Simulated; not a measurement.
# The cost of calculations on Pd2H3

Pd2H3 has 5 atoms, and is taken here as neutral and with spin multiplicity 2. A run at the CCSD(T)/def2-TZVP level (98 basis functions) took 28 s, on 4 threads of an Intel Xeon 6975P-C (Granite Rapids), building on an earlier run.

Neighbour distances: Pd–Pd 2.58 Å, Pd–H 1.54 to 1.84 Å. Single points, run with an electronic-structure code. Settings: def2-TZVP (98 functions); unrestricted; no search from other starts; core potential; started from an earlier run. Each run used 4 threads of an Intel Xeon 6975P-C (Granite Rapids).
- PBE-D4 (also forces): 1.3 s; energy −257.57009 hartree, dipole 0.35 D
- r²SCAN-D4: 1.7 s; energy −257.61511 hartree
- HF: 1.1 s; energy −255.70669 hartree
- PBE0-D4: 1.8 s; energy −257.49523 hartree
- r²SCAN0-D4: 4.2 s; energy −257.50620 hartree
- CCSD(T) (no frozen orbitals): 28 s; energy −256.70503 hartree, correlation energy −0.99833 hartree

No ratio to PBE-D4 is drawn for the higher levels, since the runs differ in settings. ⟨S²⟩ of the unrestricted determinant reaches 1.32, against 0.75 for a pure spin state. The T1 diagnostic reaches 0.046, so coupled cluster is less dependable here than usual.

The CCSD(T) run was launched with `dft run in.yaml --threads 4 --pin off --events-out ev --progress --plain --max-ram 3916MiB`.

Each time is the wall time of a single run on a host shared with other jobs, which makes it rough. The program was a development build of December 2026, and later builds may differ in speed. The results hold for the settings shown, and need not be converged.
